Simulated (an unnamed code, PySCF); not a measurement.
# The cost of calculations on C6H10F2

C6H10F2 (SMILES FC1(F)CCCCC1) has 18 atoms, and is taken here as neutral and with spin multiplicity 1. A run at the MP2/def2-TZVPP level (388 basis functions) took 14 s in the unnamed code, on 4 threads of an Arm Neoverse V1.

Neighbour distances: C–F 1.37 Å, C–C 1.51 to 1.52 Å, C–H 1.09 to 1.10 Å. NMR calculations, computed with PySCF 2.14.0 (with in-house routines). Settings: pcSseg-2 (428 functions); density fitting. Each run used 2 threads of an Intel Xeon at 2.5 GHz.

| Method | Mean C shielding (ppm) | Mean H shielding (ppm) | HOMO–LUMO gap (eV) | Notes |
| --- | --- | --- | --- | --- |
| KT3 | 134.1 | 29.90 | 6.94 |  |
| B97-2 | 137.0 | 29.99 | 8.92 |  |
| PBE0 | 137.6 | 29.88 | 9.15 | also field gradients and fields on a grid |
| ωB97X-D | 137.9 | 30.03 | 12.73 |  |

Another geometry was used too. Neighbour distances: C–F 1.37 to 1.38 Å, C–C 1.52 to 1.54 Å, C–H 1.10 to 1.11 Å. Single points, computed with the unnamed code. Each one ran with 4 threads of an Arm Neoverse V1.

| Method | Basis | Energy (hartree) | Correlation energy (hartree) | Wall time | Notes |
| --- | --- | --- | --- | --- | --- |
| MP2 | def2-TZVPP (388 functions) | −433.62119 | −1.51480 | 14 s | 8 frozen orbitals |
| CCSD(T) | def2-SVP (162 functions) | −432.91678 | −1.31120 | 77 s | 8 frozen orbitals |

No ratio is drawn from the two times, since the runs differ in settings.

Another geometry was used too. Neighbour distances: C–F 1.37 Å, C–C 1.52 to 1.53 Å, C–H 1.09 Å. Single point, computed with the unnamed code. Settings: def2-SVP (162 functions); no search from other starts. r²SCAN-D4 took 2.6 s on 4 threads of an Arm Neoverse V1. Result: energy −433.82161 hartree.

The MP2/def2-TZVPP run was launched with `dft run input.yaml --threads 4 --pin off --max-ram 7830MiB --events-out events.jsonl --progress --plain --runs-dir runs`.

Times are wall-clock times, each measured once on a shared host, where other jobs can slow it. The times of the unnamed code are those of a development build of December 2026. Unless noted, its times include a search for a lower state from other starts. The results hold for the settings shown, and need not be converged.
